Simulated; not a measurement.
# How long does r²SCAN take for CuSiNHO?

CuSiNHO (SMILES N#[Si][OH+][Cu]) has 5 atoms, and is taken here with a charge of +1 and with spin multiplicity 1. A run at the r²SCAN-D4/def2-SVP level (82 basis functions) finished in 6.9 s, on 1 thread of an AMD EPYC (Zen 3). Every run below took under ten seconds.

Neighbour distances: Cu–O 1.97 Å, Si–O 1.64 Å, Si–N 1.55 Å, O–H 0.97 Å. Single points, computed with an electronic-structure code. Each run used 1 thread of an AMD EPYC (Zen 3).

| Method | Basis | Energy (hartree) | HOMO–LUMO gap (eV) | Wall time | Notes |
| --- | --- | --- | --- | --- | --- |
| r²SCAN-D4 | def2-SVP (82 functions) | −2059.66517 | 1.63 | 6.9 s | no search from other starts |
| HF | STO-3G (38 functions) | −2033.75279 | – | 5.4 s |  |

No ratio is drawn from the two times, since the runs differ in settings.

The r²SCAN-D4/def2-SVP run was launched with `dft run input.yaml --threads 1 --pin off --max-ram 2610MiB --events-out events.jsonl --progress --plain --runs-dir runs`.

Each time is the wall time of a single run on a shared host, where other jobs can slow it. The program was a development build of December 2026, and later builds may differ in speed. Unless noted, its times include a search for a lower state from other starts. The results hold for the settings shown, and need not be converged.
